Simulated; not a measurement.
# The cost of calculations on AlBNH2F2

AlBNH2F2 (SMILES [NH2+]=[B][Al]([F])[F]) has 7 atoms, and is taken here with a charge of +1 and with spin multiplicity 1. A run at the r²SCAN-D4/def2-SVP level (84 basis functions) finished in 2.5 s, on 1 thread of an Arm Neoverse V2. Every run below took under ten seconds.

Neighbour distances: Al–F 1.62 Å, Al–B 2.10 Å, B–N 1.30 Å, N–H 1.02 Å. Single points, computed with an electronic-structure code. Each one ran with 1 thread of an Arm Neoverse V2.

| Method | Basis | Energy (hartree) | HOMO–LUMO gap (eV) | Wall time | Notes |
| --- | --- | --- | --- | --- | --- |
| r²SCAN-D4 | def2-SVP (84 functions) | −522.33218 | 5.14 | 2.5 s | no search from other starts |
| HF | STO-3G (31 functions) | −514.28874 | – | 0.16 s |  |

No cost ratio is given, since the runs differ in settings.

The r²SCAN-D4/def2-SVP run was launched with `dft run input.yaml --threads 1 --pin off --max-ram 2610MiB --events-out events.jsonl --progress --plain --runs-dir runs`.

Each time is the wall time of a single run on a host shared with other jobs, which makes it rough. The times of the program are those of a development build of December 2026. Unless noted, its times include a search for a lower state from other starts. Results belong to these settings; their convergence is not shown here.
